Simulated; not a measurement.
# The cost of calculations on C5H5ClN2S

C5H5ClN2S (SMILES C=C(Cl)Cc1ncns1) has 14 atoms, and is taken here as neutral and with spin multiplicity 1. A run at the CCSD(T)/def2-SVP level (159 basis functions) needed 15 s, on 4 threads of an AMD EPYC 9R45 (Zen 5). Every run below took under a minute.

Neighbour distances include: C–Cl 1.75 Å, N–S 1.67 Å, C–S 1.75 Å, C–N 1.31 to 1.37 Å. Single points, run with an electronic-structure code. Each run used 4 threads of an AMD EPYC 9R45 (Zen 5).
- PBE0 (def2-SVPD, 234 functions; also forces): 3.3 s; energy −1160.30464 hartree, HOMO–LUMO gap 6.36 eV, dipole 2.71 D
- MP2 (def2-TZVPP, 371 functions; 17 frozen orbitals): 5.4 s; energy −1159.83390 hartree, correlation energy −1.55812 hartree
- CCSD(T) (def2-SVP, 159 functions; 17 frozen orbitals): 15 s; energy −1158.98744 hartree, correlation energy −1.35753 hartree

No ratio to PBE0/def2-SVPD is drawn for MP2/def2-TZVPP or CCSD(T)/def2-SVP, since the runs differ in settings.

Another geometry was used too. Neighbour distances include: C–Cl 1.73 Å, N–S 1.63 Å, C–S 1.75 Å, C–N 1.29 to 1.34 Å. Single point, run with an electronic-structure code. Settings: def2-SVP (159 functions); no search from other starts. r²SCAN-D4 took 0.82 s on 4 threads of an AMD EPYC 9R45 (Zen 5). Result: energy −1160.68811 hartree.

The CCSD(T)/def2-SVP run was launched with `dft run input.yaml --threads 4 --pin off --max-ram 7830MiB --events-out events.jsonl --progress --plain --runs-dir runs`.

Times are wall-clock times, each measured once on a host shared with other jobs, which makes it rough. The times of the program are those of a development build of December 2026. Unless noted, its times include a search for a lower state from other starts. Results belong to these settings; their convergence is not shown here.
